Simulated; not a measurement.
# SnH5OBr: results and run times by method

SnH5OBr has 8 atoms, and is taken here as neutral and with spin multiplicity 1. A run at the CCSD(T)/def2-TZVPP level (199 basis functions) took 2.1 min, on 4 threads of an Arm Neoverse V1.

Neighbour distances: Sn–O 2.00 Å, Sn–H 1.69 to 1.70 Å, Br–H 1.48 Å, O–H 0.96 Å. No bond of normal length joins SnH4O and HBr, which come within 1.60 Å. The geometry need not be a minimum. Single points, computed with an electronic-structure code. Settings: core potential. Hardware for each run: 4 threads of an Arm Neoverse V1.

| Method | Basis | Energy (hartree) | Correlation energy (hartree) | HOMO–LUMO gap (eV) | Wall time | Notes |
| --- | --- | --- | --- | --- | --- | --- |
| LDA | def2-TZVPP (199 functions) | −2862.23984 | – | – | 1.0 s |  |
| PBE-D4 | def2-TZVPP (199 functions) | −2866.24553 | – | – | 1.6 s |  |
| B97M-V | def2-TZVPP (199 functions) | −2866.23991 | – | – | 7.0 s |  |
| r²SCAN-D4 | def2-TZVPP (199 functions) | −2866.74836 | – | – | 3.5 s |  |
| B3LYP-D4 | def2-TZVPP (199 functions) | −2866.83869 | – | – | 2.4 s |  |
| PBE0-D4 | def2-TZVPP (199 functions) | −2866.34640 | – | 6.53 | 2.6 s |  |
| ωB97M-V | def2-TZVPP (199 functions) | −2866.48687 | – | – | 8.0 s |  |
| PBE-QIDH | def2-TZVPP (199 functions) | −2865.82948 | – | – | 4.7 s | 14 frozen orbitals |
| MP2 | def2-QZVPP (378 functions) | −2865.06144 | −1.43585 | – | 15 s | 14 frozen orbitals |
| RPA@PBE | def2-TZVPP (199 functions) | −2864.85833 | −1.34161 | – | 4.4 s | 14 frozen orbitals |
| CCSD(T) | def2-TZVPP (199 functions) | −2864.50019 | −0.93015 | – | 2.1 min | 14 frozen orbitals |

With matching settings and hardware, PBE-QIDH/def2-TZVPP took about 2.8 times as long as PBE-D4/def2-TZVPP, RPA@PBE/def2-TZVPP about 2.7 times and CCSD(T)/def2-TZVPP about 76 times. No ratio to PBE-D4/def2-TZVPP is drawn for MP2/def2-QZVPP, since the runs differ in settings.

The CCSD(T)/def2-TZVPP run was launched with `dft run in.yaml --threads 4 --pin off --events-out ev --progress --plain --max-ram 9574MiB`.

Times are wall-clock times, each measured once on a host shared with other jobs, which makes it rough. The program was a development build of December 2026, and later builds may differ in speed. Unless noted, its times include a search for a lower state from other starts. The results hold for the settings shown, and need not be converged.
